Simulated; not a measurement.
The cost of calculations on GaBrClF

GaBrClF has 4 atoms, and is taken here with a charge of −1 and with spin multiplicity 2. A run at the CCSD(T)/3-21G level (68 basis functions) finished in 24 s, on 1 thread of an Arm Neoverse N1. Every run below took under a minute.

Neighbour distances: Ga–Br 2.25 Å, Ga–Cl 2.11 Å, Ga–F 1.73 Å. Single points, run with an electronic-structure code. Settings: 3-21G (68 functions); unrestricted. Hardware for each run: 1 thread of an Arm Neoverse N1.

Method   Energy (hartree)  Correlation energy (hartree)  Wall time  Notes
MP2      −5030.49990       −0.22938                      13 s       24 frozen orbitals
CCSD     −5030.51482       −0.24430                      20 s       24 frozen orbitals
CCSD(T)  −5030.51965       −0.24913                      24 s       24 frozen orbitals

No ratio to MP2 is drawn for CCSD or CCSD(T), because of searches for a lower state. MP2 gives 92 % of the correlation energy of CCSD(T).

The CCSD(T) run was launched with:
    dft run in.yaml --threads 1 --pin off --max-ram 2610MiB --events-out events.jsonl --progress --plain --runs-dir runs

Times are wall-clock times, each measured once on a host shared with other jobs, which makes it rough. The times of the program are those of a development build of December 2026. Unless noted, its times include a search for a lower state from other starts. The results hold for the settings shown, and need not be converged.
